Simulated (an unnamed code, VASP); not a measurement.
# What PBEsol and HSE06 cost for Si31C

The system is a periodic cell of composition Si31C. A run at the HSE06 level (64 atoms, 1×1×1 k mesh) took 4.8 min in VASP, with 4 MPI ranks on a virtual AMD Turin.

Cell: 64 atoms, edges of 10.725 Å, angles of 90°, 19.28 Å³ per atom. Single points with forces, stress and fields on a grid, computed with VASP 6.6.1. Settings: plane waves to 520 eV with PAW (C, Si); no spin polarisation.

| Method | k mesh | Gap (eV) | Pressure (GPa) | Largest force (eV/Å) | Wall time | Hardware | Notes |
| --- | --- | --- | --- | --- | --- | --- | --- |
| PBEsol | 1×1×1 shifted | 0.92 | 0.1 | 0.151 | 56 min | 1 MPI rank, AMD EPYC 7R43 (Zen 3) | symmetry off |
| HSE06 | 1×1×1 | 1.16 | 0.8 | 0.170 | 4.8 min | 4 MPI ranks, virtual AMD Turin | PRECFOCK = Fast |

No ratio is drawn from the two times, since the runs differ in hardware and settings. The time of HSE06 includes a first step with PBE, which took 58 s. A busy host probably lengthened the run of HSE06.

The cell is the same as above. Single point with forces, populations and analysis of states, computed with the unnamed code. Settings: plane waves to 420 eV with PAW; a 1×1×1 k mesh; no spin polarisation. HSE06 result: gap 1.14 eV, largest force 0.171 eV/Å.

Each step of the HSE06 (VASP) run was launched with `mpirun -np 4 vasp_gam > vasp.out`.

Each time is the wall time of a single run on a host shared with other jobs, which makes it rough. Gaps are read on the k mesh, which can miss the band edges. Results belong to these settings; their convergence is not shown here.
